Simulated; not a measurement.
# Timings for BGeNH: PBE, CCSDT(Q) and more

BGeNH has 4 atoms, and is taken here as neutral and with spin multiplicity 2. A run at the CCSDT(Q)/cc-pVDZ level (60 basis functions) needed 1.9 min, on 1 thread of an Arm Neoverse V2. Every run below took under five minutes.

Neighbour distances: B–Ge 2.03 Å, B–N 1.31 Å, Ge–H 1.59 Å. Single points, run with an electronic-structure code. Settings: cc-pVDZ (60 functions). Each run used 1 thread of an Arm Neoverse V2.

| Method | Energy (hartree) | Correlation energy (hartree) | Wall time | Notes |
| --- | --- | --- | --- | --- |
| PBE | −2156.62986 | – | 9.0 s | unrestricted |
| r²SCAN | −2156.98547 | – | 26 s | unrestricted |
| HF | −2154.95210 | – | 9.5 s | unrestricted |
| B3LYP | −2157.09752 | – | 4.0 s | unrestricted |
| PBE0 | −2156.68062 | – | 4.6 s | unrestricted |
| ωB97M-V | −2156.90373 | – | 21 s | unrestricted |
| B2PLYP | −2156.54596 | – | 9.5 s | 16 frozen orbitals; unrestricted |
| RPA@PBE | −2155.40665 | −0.52617 | 11 s | 16 frozen orbitals; unrestricted |
| BCCD | −2155.25664 | −0.30454 | 61 s | 16 frozen orbitals; unrestricted |
| BCCD(T) | −2155.27048 | −0.31839 | 62 s | 16 frozen orbitals; unrestricted |
| CCSDT(Q) | −2155.27411 | −0.32923 | 1.9 min | 16 frozen orbitals; restricted open-shell |

No ratio to PBE is drawn for the higher levels, because of different settings or searches for a lower state. ⟨S²⟩ of the unrestricted determinant reaches 1.12, against 0.75 for a pure spin state. The T1 diagnostic reaches 0.087, so coupled cluster is less dependable here than usual.

Another geometry was used too. Neighbour distances: B–Ge 2.04 Å, B–N 1.36 Å, Ge–H 1.57 Å. The geometry need not be a minimum. Single points, run with an electronic-structure code. Settings: cc-pVDZ (60 functions). Each run used 1 thread of an Arm Neoverse V2.

| Method | Energy (hartree) | Correlation energy (hartree) | Wall time | Notes |
| --- | --- | --- | --- | --- |
| PBE | −2156.62889 | – | 4.1 s | unrestricted |
| MP2 | −2155.21830 | −0.27690 | 2.1 s | 16 frozen orbitals; restricted open-shell; no search from other starts; also forces |

No ratio is drawn from the two times, since the runs differ in settings.

The CCSDT(Q) run was launched with `dft run in.yaml --threads 1 --pin off --events-out ev --progress --plain --max-ram 2393MiB`.

Times are wall-clock times, each measured once on a host shared with other jobs, which makes it rough. The times of the program are those of a development build of December 2026. Unless noted, its times include a search for a lower state from other starts. Results belong to these settings; their convergence is not shown here.
